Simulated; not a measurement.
# The cost of calculations on Si2H5S

Si2H5S (SMILES [SiH2+][SiH2]S) has 8 atoms, and is taken here with a charge of +1 and with spin multiplicity 1. A run at the r²SCAN-D4/def2-SVP level (79 basis functions) finished in 6.0 s, on 1 thread of an AMD EPYC (Zen 3). Every run below took under ten seconds.

Neighbour distances: Si–S 2.15 Å, Si–Si 2.37 Å, S–H 1.33 Å, Si–H 1.46 to 1.47 Å. Single points, run with an electronic-structure code. Hardware for each run: 1 thread of an AMD EPYC (Zen 3).

| Method | Basis | Energy (hartree) | Wall time | Notes |
| --- | --- | --- | --- | --- |
| r²SCAN-D4 | def2-SVP (79 functions) | −979.47141 | 6.0 s | no search from other starts |
| HF | STO-3G (32 functions) | −967.09987 | 0.86 s |  |

No ratio is drawn from the two times, since the runs differ in settings.

The r²SCAN-D4/def2-SVP run was launched with `dft run input.yaml --threads 1 --pin off --max-ram 2610MiB --events-out events.jsonl --progress --plain --runs-dir runs`.

Each time is the wall time of a single run on a host shared with other jobs, which makes it rough. The times of the program are those of a development build of December 2026. Unless noted, its times include a search for a lower state from other starts. Results belong to these settings; their convergence is not shown here.
